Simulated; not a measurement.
# Cs4Pb4Br3Cl9 at 2 levels of theory: results, times and hardware

The system is a periodic cell of composition Cs4Pb4Br3Cl9. A run at the HSE06 level (40 atoms, 1×1×1 shifted k mesh) needed 38 s, on one NVIDIA H100 GPU and 2 threads of an AMD EPYC 7R13 (Zen 3). Every run below took under a minute.

Cell: 40 atoms, edges of 11.359 Å, angles of 90°, 36.64 Å³ per atom. Single point with forces, populations and analysis of states, computed with an electronic-structure code. Settings: plane waves to 420 eV with PAW; a 1×1×1 shifted k mesh; no spin polarisation; symmetry off. HSE06 took 38 s on one NVIDIA H100 GPU and 2 threads of an AMD EPYC 7R13 (Zen 3). Result: gap 4.05 eV, largest force 0.038 eV/Å.

Starting cell: 40 atoms, space group P1, edges of 11.367 Å, angles of 90°, 36.71 Å³ per atom. Relaxation of the atoms and part of the cell, computed with an electronic-structure code. Further output: populations. Settings: plane waves to 420 eV with PAW; a 1×1×1 shifted k mesh; no spin polarisation; symmetry off. PBEsol took 14 s on one NVIDIA H100 GPU and 2 threads of an AMD EPYC 7R13 (Zen 3). Result: relaxed volume 36.64 Å³/atom, gap 3.16 eV.

The HSE06 run was launched with `dft run in.yaml --threads 2 --pin off --max-ram 20900MiB --runs-dir r --events-out ev --progress --plain --backend cuda --devices 0, --max-vram 18GiB`.

Each time is the wall time of a single run on a shared host, where other jobs can slow it. Other jobs may have used the GPU too. The program was a development build of December 2026, and later builds may differ in speed. Gaps are read on the k mesh, which can miss the band edges. The results hold for the settings shown, and need not be converged.
